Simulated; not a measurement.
# How long does CCSD(T) take for C3H7BO?

C3H7BO (SMILES CB(C)C=O) has 12 atoms, and is taken here as neutral and with spin multiplicity 1. A run at the CCSD(T)/def2-TZVPP level (253 basis functions) took 3.1 min, on 4 threads of an Intel Xeon at 2.5 GHz.

Neighbour distances: C–O 1.21 Å, B–C 1.56 to 1.58 Å, C–H 1.09 to 1.12 Å. Single points, run with an electronic-structure code. Hardware for each run: 4 threads of an Intel Xeon at 2.5 GHz.

| Method | Basis | Energy (hartree) | Correlation energy (hartree) | HOMO–LUMO gap (eV) | Dipole (D) | Wall time | Notes |
| --- | --- | --- | --- | --- | --- | --- | --- |
| BLYP-D4 | def2-TZVPP (253 functions) | −218.60859 | – | 3.19 | – | 6.0 s |  |
| revPBE-D4 | def2-TZVPP (253 functions) | −218.63745 | – | 3.17 | – | 7.0 s |  |
| B97M-V | def2-TZVPP (253 functions) | −218.67199 | – | 3.88 | – | 15 s |  |
| r²SCAN-D4 | def2-TZVPP (253 functions) | −218.54972 | – | 3.66 | 2.82 | 9.5 s | also forces |
| HSE06-D4 | def2-TZVPP (253 functions) | −218.40541 | – | 4.92 | – | 11 s |  |
| PBE0-D4 | def2-TZVPP (253 functions) | −218.41851 | – | 5.72 | – | 8.0 s |  |
| ωB97X-V | def2-TZVPP (253 functions) | −218.61249 | – | 10.46 | – | 19 s |  |
| PBE-QIDH | def2-TZVPP (253 functions) | −218.37792 | – | – | – | 16 s | 5 frozen orbitals |
| MP2 | def2-QZVPP (495 functions) | −218.20453 | −0.89075 | – | – | 70 s | 5 frozen orbitals |
| RPA@PBE | def2-TZVPP (253 functions) | −218.63356 | −1.38177 | – | – | 9.5 s | 5 frozen orbitals |
| CCSD(T) | def2-TZVPP (253 functions) | −218.21504 | −0.91130 | – | – | 3.1 min | 5 frozen orbitals |

With matching settings and hardware, PBE-QIDH/def2-TZVPP took about 2.6 times as long as BLYP-D4/def2-TZVPP, RPA@PBE/def2-TZVPP about 1.6 times and CCSD(T)/def2-TZVPP about 31 times. No ratio to BLYP-D4/def2-TZVPP is drawn for r²SCAN-D4/def2-TZVPP, HSE06-D4/def2-TZVPP or MP2/def2-QZVPP, because of different settings or possibly different loads on the hosts.

The CCSD(T)/def2-TZVPP run was launched with `dft run in.yaml --threads 4 --pin off --events-out ev --progress --plain --max-ram 10444MiB`.

Each time is the wall time of a single run on a shared host, where other jobs can slow it. The times of the program are those of a development build of December 2026. Unless noted, its times include a search for a lower state from other starts. The results hold for the settings shown, and need not be converged.
